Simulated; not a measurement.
# The cost of calculations on HfH2SCl2F2

HfH2SCl2F2 has 8 atoms, and is taken here as neutral and with spin multiplicity 1. A geometry optimisation at the B3LYP/def2-SVP level (124 basis functions) needed 2.0 min, on 4 threads of an Arm Neoverse N1.

Neighbour distances at the start: Hf–Cl 2.36 to 2.48 Å, Hf–F 1.89 to 1.90 Å, S–H 1.36 to 1.38 Å. No bond of normal length joins HfCl2F2 and H2S, which come within 2.58 Å. Geometry optimisation, computed with an electronic-structure code. Settings: def2-SVP (124 functions); core potential. B3LYP took 2.0 min on 4 threads of an Arm Neoverse N1. Result: energy −1567.33845 hartree, dipole 4.14 D.

Neighbour distances at the start: Hf–Cl 2.36 to 2.37 Å, Hf–F 1.91 to 1.96 Å, S–H 1.37 to 1.39 Å. No bond of normal length joins HfCl2F2 and H2S, which come within 2.13 Å. Geometry optimisation, run with an electronic-structure code. Settings: def2-SVP (124 functions); core potential. revPBE took 49 s on 4 threads of an Arm Neoverse V1. Result: energy −1567.01233 hartree, dipole 3.98 D.

The B3LYP run was launched with `dft run input.yaml --threads 4 --pin off --max-ram 5120MiB --backend cpu --events-out ev --progress --plain --runs-dir out`.

Times are wall-clock times, each measured once on a shared host, where other jobs can slow it. The times of the program are those of a development build of December 2026. Unless noted, its times include a search for a lower state from other starts. The results hold for the settings shown, and need not be converged.
